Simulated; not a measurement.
# Timings for Yb2Ge: PBE and r²SCAN

The system is a crystal of composition Yb2Ge. A run at the r²SCAN level (6 atoms, 6×6×6 k mesh) needed 30 s, on 1 thread of an Intel Xeon 6975P-C (Granite Rapids). Every run below took under a minute.

Starting cell: 6 atoms, space group I4/mcm, edges of 5.985 Å, angles of 107.5°, 107.5° and 113.6°, 27.40 Å³ per atom. Relaxation of cell and atoms, computed with an electronic-structure code. Further output: fields on a grid. Settings: plane waves to 420 eV with PAW; a 6×6×6 k mesh; no spin polarisation. PBE took 55 s on 1 thread of an Intel Xeon 6975P-C (Granite Rapids). Result: relaxed volume 27.44 Å³/atom, no gap.

Another cell: 6 atoms, space group I4/mcm, edges of 5.991 Å, angles of 107.1°, 107.1° and 114.3°, 27.44 Å³ per atom. Single point with forces and stress, run with an electronic-structure code. Settings: plane waves to 500 eV with PAW; a 6×6×6 k mesh; no spin polarisation. r²SCAN took 30 s on 1 thread of an Intel Xeon 6975P-C (Granite Rapids). Result: no gap, pressure −1.0 GPa, largest force 0.117 eV/Å.

The r²SCAN run was launched with `dft run input.yaml --threads 1 --pin off --max-ram 2560MiB --backend cpu --events-out ev --progress --plain --runs-dir out`.

Times are wall-clock times, each measured once on a shared host, where other jobs can slow it. The program was a development build of December 2026, and later builds may differ in speed. Results belong to these settings; their convergence is not shown here.
